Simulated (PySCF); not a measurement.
# Timings for CH11OPSi3: ωB97X-D and PBE0

CH11OPSi3 (SMILES CO[SiH2]P([SiH3])[SiH3]) has 17 atoms, and is taken here as neutral and with spin multiplicity 1. A TDDFT calculation at the PBE0/def2-SVPD level (227 basis functions) needed 35 s in PySCF, on 1 thread of an Arm Neoverse V2.

Neighbour distances include: Si–P 2.22 to 2.23 Å, Si–O 1.62 Å, C–O 1.40 Å, Si–H 1.46 to 1.47 Å. TDDFT calculations with polarisability, run with PySCF 2.14.0 (with in-house routines). Settings: def2-SVPD (227 functions); density fitting. Each one ran with 1 thread of an Arm Neoverse V2.

| Method | Lowest singlet excitation (eV) | HOMO–LUMO gap (eV) | Wall time | Notes |
| --- | --- | --- | --- | --- |
| PBE0 | 5.45 | 6.69 | 35 s | 6 singlets and 2 triplets |
| ωB97X-D | 5.73 | 10.15 | 40 s | 3 singlets and 5 triplets |

No ratio is drawn from the two times, since the runs differ in settings.

Each time is the wall time of a single run on a shared host, where other jobs can slow it. Results belong to these settings; their convergence is not shown here.
